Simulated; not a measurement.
# CH3GeI at 3 levels of theory: results, times and hardware

CH3GeI (SMILES [CH3][Ge][I]) has 6 atoms, and is taken here as neutral and with spin multiplicity 1. A run at the CCSD(T)/def2-TZVP level (147 basis functions) needed 1.8 min, on 1 thread of an Arm Neoverse V1. Every run below took under five minutes.

Neighbour distances: Ge–I 2.58 Å, Ge–C 1.99 Å, C–H 1.10 Å. Single points, computed with an electronic-structure code. Settings: core potential. Each one ran with 1 thread of an Arm Neoverse V1.
- PBE0 (def2-TZVPD, 177 functions; also forces): 13 s; energy −2414.36745 hartree, HOMO–LUMO gap 3.82 eV, dipole 2.24 D
- CCSD(T) (def2-TZVP, 147 functions; 14 frozen orbitals): 1.8 min; energy −2412.59563 hartree, correlation energy −0.90959 hartree

No cost ratio is given, since the runs differ in settings.

Another geometry was used too. Neighbour distances: Ge–I 2.57 Å, Ge–C 2.03 Å, C–H 1.09 Å. Single point, run with an electronic-structure code. Settings: def2-SVP (87 functions); no search from other starts; core potential. r²SCAN-D4 took 2.8 s on 1 thread of an Arm Neoverse V1. Result: energy −2414.43300 hartree.

The CCSD(T)/def2-TZVP run was launched with `dft run input.yaml --threads 1 --pin off --max-ram 2610MiB --events-out events.jsonl --progress --plain --runs-dir runs`.

Times are wall-clock times, each measured once on a host shared with other jobs, which makes it rough. The program was a development build of December 2026, and later builds may differ in speed. Unless noted, its times include a search for a lower state from other starts. Results belong to these settings; their convergence is not shown here.
